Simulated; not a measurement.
# How long does HSE06 take for NbAgO3?

The system is a crystal of composition NbAgO3. A run at the HSE06 level (10 atoms, 2×2×6 k mesh) finished in 31 s, on 8 threads of an Arm Neoverse V1.

Cell: 10 atoms, space group Pmmm, edges of 6.729, 6.729 and 3.069 Å, angles of 90°, 90° and 109.8°, 13.07 Å³ per atom. Single points with forces, stress and bands on a path, run with an electronic-structure code. Settings: no spin polarisation. Hardware for each run: 8 threads of an Arm Neoverse V1.
- PBE (plane waves to 420 eV with PAW; 4×4×8 mesh): 6.3 s; gap 0.92 eV, pressure 4.3 GPa, largest force 0.228 eV/Å
- r²SCAN (plane waves to 500 eV with PAW; 4×4×8 mesh): 6.8 s; gap 1.19 eV, pressure 0.0 GPa, largest force 0.000 eV/Å
- HSE06 (plane waves to 420 eV with PAW; 2×2×6 mesh): 31 s; gap 2.17 eV, pressure −1.3 GPa, largest force 0.491 eV/Å
- PBE0 (plane waves to 420 eV with PAW; 2×2×6 mesh; also fields on a grid): 33 s; gap 2.88 eV, pressure −1.4 GPa, largest force 0.492 eV/Å

No ratio to PBE is drawn for r²SCAN, HSE06 or PBE0, since the runs differ in settings.

Starting cell: 10 atoms, space group Pmmm, edges of 6.826, 6.826 and 3.093 Å, angles of 90°, 90° and 110.7°, 13.48 Å³ per atom. Relaxation of cell and atoms, run with an electronic-structure code. Settings: plane waves to 500 eV with PAW; a 4×4×8 k mesh; no spin polarisation. r²SCAN took 31 s on 8 threads of an Arm Neoverse V1. Result: relaxed volume 13.07 Å³/atom, gap 1.19 eV.

The HSE06 run was launched with `dft run input.yaml --threads 8 --pin off --max-ram 11059MiB --backend cpu --events-out ev --progress --plain --runs-dir out`.

Each time is the wall time of a single run on a shared host, where other jobs can slow it. The program was a development build of December 2026, and later builds may differ in speed. Gaps are read on the k mesh, which can miss the band edges. Results belong to these settings; their convergence is not shown here.
